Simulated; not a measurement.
# CH4BFN2 at 11 levels of theory: results, times and hardware

CH4BFN2 (SMILES NC1(F)BN1) has 9 atoms, and is taken here as neutral and with spin multiplicity 1. A run at the CCSD(T)/def2-TZVPP level (211 basis functions) needed 2.0 min, on 2 threads of an Arm Neoverse V1.

Neighbour distances include: C–F 1.40 Å, C–N 1.41 to 1.42 Å, B–N 1.35 Å, B–C 1.55 Å. Single points, run with an electronic-structure code. Hardware for each run: 2 threads of an Arm Neoverse V1.

| Method | Basis | Energy (hartree) | Correlation energy (hartree) | HOMO–LUMO gap (eV) | Dipole (D) | Wall time | Notes |
| --- | --- | --- | --- | --- | --- | --- | --- |
| LDA | def2-TZVPP (211 functions) | −272.64259 | – | 4.92 | – | 1.4 s |  |
| BLYP-D4 | def2-TZVPP (211 functions) | −274.74478 | – | 5.03 | – | 2.6 s |  |
| B97M-V | def2-TZVPP (211 functions) | −274.75679 | – | 5.85 | – | 11 s |  |
| r²SCAN-D4 | def2-TZVPP (211 functions) | −274.66062 | – | 5.72 | 1.33 | 6.0 s | also forces |
| HSE06-D4 | def2-TZVPP (211 functions) | −274.49079 | – | 6.81 | – | 4.0 s |  |
| PBE0-D4 | def2-TZVPP (211 functions) | −274.50463 | – | 7.60 | – | 3.3 s |  |
| r²SCANh-D4 | def2-TZVPP (211 functions) | −274.64633 | – | 6.66 | – | 5.5 s |  |
| B2PLYP | def2-TZVPP (211 functions) | −274.60181 | – | – | – | 6.0 s | 5 frozen orbitals |
| MP2 | def2-QZVPP (405 functions) | −274.30764 | −0.99288 | – | – | 23 s | 5 frozen orbitals |
| RPA@PBE | def2-TZVPP (211 functions) | −274.69120 | −1.44122 | – | – | 6.5 s | 5 frozen orbitals |
| CCSD(T) | def2-TZVPP (211 functions) | −274.28249 | −0.98016 | – | – | 2.0 min | 5 frozen orbitals |

At the same numerical settings on the same kind of machine, B2PLYP/def2-TZVPP took about 4.1 times as long as LDA/def2-TZVPP, RPA@PBE/def2-TZVPP about 4.5 times and CCSD(T)/def2-TZVPP about 81 times. No ratio to LDA/def2-TZVPP is drawn for r²SCAN-D4/def2-TZVPP or MP2/def2-QZVPP, since the runs differ in settings.

The CCSD(T)/def2-TZVPP run was launched with `dft run in.yaml --threads 2 --pin off --events-out ev --progress --plain --max-ram 4352MiB`.

Each time is the wall time of a single run on a host shared with other jobs, which makes it rough. The times of the program are those of a development build of December 2026. Unless noted, its times include a search for a lower state from other starts. Results belong to these settings; their convergence is not shown here.
